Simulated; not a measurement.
# AlGeSiNH: results and run times by method

AlGeSiNH (SMILES [AlH][Si][N][Ge]) has 5 atoms, and is taken here as neutral and with spin multiplicity 2. A run at the r²SCAN-D4/def2-SVP level (87 basis functions) needed 11 s, on 1 thread of an AMD EPYC 7R43 (Zen 3). Every run below took under a minute.

Neighbour distances: Ge–N 1.67 Å, Al–Si 2.36 Å, Si–N 1.71 Å, Al–H 1.66 Å. Single points, computed with an electronic-structure code. Settings: unrestricted. Hardware for each run: 1 thread of an AMD EPYC 7R43 (Zen 3).
- r²SCAN-D4 (def2-SVP, 87 functions; no search from other starts): 11 s; energy −2663.64494 hartree
- HF (STO-3G, 42 functions): 8.4 s; energy −2630.56502 hartree

No ratio is drawn from the two times, since the runs differ in settings. ⟨S²⟩ of the unrestricted determinant reaches 1.30, against 0.75 for a pure spin state.

The r²SCAN-D4/def2-SVP run was launched with `dft run input.yaml --threads 1 --pin off --max-ram 2610MiB --events-out events.jsonl --progress --plain --runs-dir runs`.

Each time is the wall time of a single run on a shared host, where other jobs can slow it. The program was a development build of December 2026, and later builds may differ in speed. Unless noted, its times include a search for a lower state from other starts. Results belong to these settings; their convergence is not shown here.
